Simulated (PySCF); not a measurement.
# What ωB97X-D and PBE0 cost for C6H11F3

C6H11F3 (SMILES CC(F)(F)C(C)(C)CF) has 20 atoms, and is taken here as neutral and with spin multiplicity 1. An NMR calculation at the PBE0/pcSseg-1 level (208 basis functions) finished in 36 s in PySCF, on 1 thread of an Arm Neoverse V1. Every run below took under a minute.

Neighbour distances: C–F 1.37 to 1.38 Å, C–C 1.51 to 1.54 Å, C–H 1.10 Å. NMR calculations, run with PySCF 2.14.0 (with in-house routines). Settings: pcSseg-1 (208 functions); density fitting. Hardware for each run: 1 thread of an Arm Neoverse V1.
- PBE0 (continuum solvent, tetrahydrofuran): 36 s; mean C shielding 131.3 ppm, mean H shielding 29.38 ppm, HOMO–LUMO gap 10.50 eV
- ωB97X-D: 48 s; mean C shielding 131.2 ppm, mean H shielding 29.58 ppm, HOMO–LUMO gap 14.05 eV

No cost ratio is given, since the runs differ in settings.

Times are wall-clock times, each measured once on a host shared with other jobs, which makes it rough. Results belong to these settings; their convergence is not shown here.
